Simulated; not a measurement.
# Timings for ZnSiH3O2: HF and r²SCAN

ZnSiH3O2 has 7 atoms, and is taken here as neutral and with spin multiplicity 2. A run at the r²SCAN-D4/def2-SVP level (92 basis functions) took 1.9 s, on 2 threads of an Intel Xeon 6975P-C (Granite Rapids). Every run below took under ten seconds.

Neighbour distances include: Zn–Si 2.63 Å, Zn–O 2.29 Å, Si–O 1.51 to 1.63 Å, Zn–H 1.50 to 1.55 Å. Single points, run with an electronic-structure code. Settings: unrestricted. Each one ran with 2 threads of an Intel Xeon 6975P-C (Granite Rapids).

| Method | Basis | Energy (hartree) | Wall time | Notes |
| --- | --- | --- | --- | --- |
| r²SCAN-D4 | def2-SVP (92 functions) | −2220.51506 | 1.9 s | no search from other starts |
| HF | STO-3G (40 functions) | −2192.35104 | 9.6 s |  |

No cost ratio is given, since the runs differ in settings. ⟨S²⟩ of the unrestricted determinant reaches 2.23, against 0.75 for a pure spin state.

The r²SCAN-D4/def2-SVP run was launched with `dft run input.yaml --threads 2 --pin off --max-ram 4350MiB --events-out events.jsonl --progress --plain --runs-dir runs`.

Each time is the wall time of a single run on a shared host, where other jobs can slow it. The program was a development build of December 2026, and later builds may differ in speed. Unless noted, its times include a search for a lower state from other starts. The results hold for the settings shown, and need not be converged.
